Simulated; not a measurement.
Cd3Te5 at 2 levels of theory: results, times and hardware

The system is a crystal of composition Cd3Te5. A run at the r²SCAN level (8 atoms, 6×6×6 k mesh) took 50 s, on 1 thread of an Arm Neoverse V2. Every run below took under a minute.

Cell: 8 atoms, space group Pm-3m, edges of 6.202 Å, angles of 90°, 29.82 Å³ per atom. Single points with forces and stress, computed with an electronic-structure code. Settings: no spin polarisation. Each one ran with 1 thread of an Arm Neoverse V2.

Method  Basis        k mesh  Gap (eV)  Pressure (GPa)  Wall time
PBE     PAW, 420 eV  4×4×4   none      −0.1            13 s
r²SCAN  PAW, 500 eV  6×6×6   none      −1.0            50 s

No cost ratio is given, since the runs differ in settings.

The r²SCAN run was launched with:
    dft run input.yaml --threads 1 --pin off --max-ram 2560MiB --backend cpu --events-out ev --progress --plain --runs-dir out

Times are wall-clock times, each measured once on a host shared with other jobs, which makes it rough. The program was a development build of December 2026, and later builds may differ in speed. The results hold for the settings shown, and need not be converged.
